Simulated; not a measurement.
# C2H10BNSi at 11 levels of theory: results, times and hardware

C2H10BNSi (SMILES BN(C)[SiH2]C) has 15 atoms, and is taken here as neutral and with spin multiplicity 1. A run at the CCSD(T)/def2-TZVPP level (306 basis functions) needed 13 min, on 4 threads of an Arm Neoverse V2.

Neighbour distances include: Si–N 1.76 Å, Si–C 1.87 Å, C–N 1.46 Å, B–N 1.39 Å. Single points, run with an electronic-structure code. Each run used 4 threads of an Arm Neoverse V2.

| Method | Basis | Energy (hartree) | Correlation energy (hartree) | HOMO–LUMO gap (eV) | Dipole (D) | Wall time | Notes |
| --- | --- | --- | --- | --- | --- | --- | --- |
| BLYP-D4 | def2-TZVPP (306 functions) | −451.37665 | – | 5.63 | – | 2.4 s |  |
| revPBE-D4 | def2-TZVPP (306 functions) | −451.36325 | – | 5.67 | – | 2.2 s |  |
| B97M-V | def2-TZVPP (306 functions) | −451.37668 | – | 6.19 | – | 11 s |  |
| r²SCAN-D4 | def2-TZVPP (306 functions) | −451.31964 | – | 6.21 | 2.02 | 5.0 s | also forces |
| CAM-B3LYP-D4 | def2-TZVPP (306 functions) | −451.37402 | – | 10.17 | – | 3.7 s |  |
| HSE06-D4 | def2-TZVPP (306 functions) | −451.11009 | – | 7.02 | – | 3.5 s |  |
| PBE0-D4 | def2-TZVPP (306 functions) | −451.12784 | – | 7.80 | – | 3.3 s |  |
| B2PLYP | def2-TZVPP (306 functions) | −451.17524 | – | – | – | 6.0 s | 9 frozen orbitals |
| MP2 | def2-QZVPP (598 functions) | −450.62194 | −0.85008 | – | – | 32 s | 9 frozen orbitals |
| RPA@PBE | def2-TZVPP (306 functions) | −451.09049 | −1.39220 | – | – | 6.5 s | 9 frozen orbitals |
| CCSD(T) | def2-TZVPP (306 functions) | −450.64570 | −0.89109 | – | – | 13 min | 9 frozen orbitals |

On like hardware and at like settings, B2PLYP/def2-TZVPP took about 2.6 times as long as BLYP-D4/def2-TZVPP, RPA@PBE/def2-TZVPP about 2.8 times and CCSD(T)/def2-TZVPP about 340 times. No ratio to BLYP-D4/def2-TZVPP is drawn for r²SCAN-D4/def2-TZVPP or MP2/def2-QZVPP, since the runs differ in settings.

The CCSD(T)/def2-TZVPP run was launched with `dft run in.yaml --threads 4 --pin off --events-out ev --progress --plain --max-ram 10444MiB`.

Each time is the wall time of a single run on a host shared with other jobs, which makes it rough. The program was a development build of December 2026, and later builds may differ in speed. Unless noted, its times include a search for a lower state from other starts. Results belong to these settings; their convergence is not shown here.
